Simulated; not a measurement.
# VCl3 at 8 levels of theory: results, times and hardware

VCl3 has 4 atoms, and is taken here with a charge of +1 and with spin multiplicity 2. A run at the CCSD(T)/def2-TZVP level (156 basis functions) finished in 88 s, on 2 threads of an AMD EPYC 9R45 (Zen 5), building on an earlier run. Every run below took under five minutes.

Neighbour distances: V–Cl 2.15 to 2.16 Å. Single points, computed with an electronic-structure code. Settings: def2-TZVP (156 functions); unrestricted; no search from other starts; started from an earlier run. Each one ran with 2 threads of an AMD EPYC 9R45 (Zen 5).

| Method | Energy (hartree) | Correlation energy (hartree) | Wall time | Notes |
| --- | --- | --- | --- | --- |
| PBE-D4 | −2323.71666 | – | 2.1 s |  |
| revPBE-D4 | −2324.15690 | – | 2.1 s |  |
| r²SCAN-D4 | −2324.36786 | – | 4.8 s |  |
| B3LYP-D4 | −2324.53251 | – | 7.5 s |  |
| LC-ωPBE | −2323.85586 | – | 6.5 s |  |
| PBE0-D4 | −2323.79452 | – | 7.5 s |  |
| PBE-QIDH | −2323.38865 | – | 6.5 s | 20 frozen orbitals |
| CCSD(T) | −2322.26558 | −1.08171 | 88 s | 20 frozen orbitals |

No ratio to PBE-D4 is drawn for the higher levels, because of different settings or a start from an earlier run. The T1 diagnostic reaches 0.045, so coupled cluster is less dependable here than usual.

The CCSD(T) run was launched with `dft run in.yaml --threads 2 --pin off --events-out ev --progress --plain --max-ram 4352MiB`.

Each time is the wall time of a single run on a host shared with other jobs, which makes it rough. The program was a development build of December 2026, and later builds may differ in speed. Results belong to these settings; their convergence is not shown here.
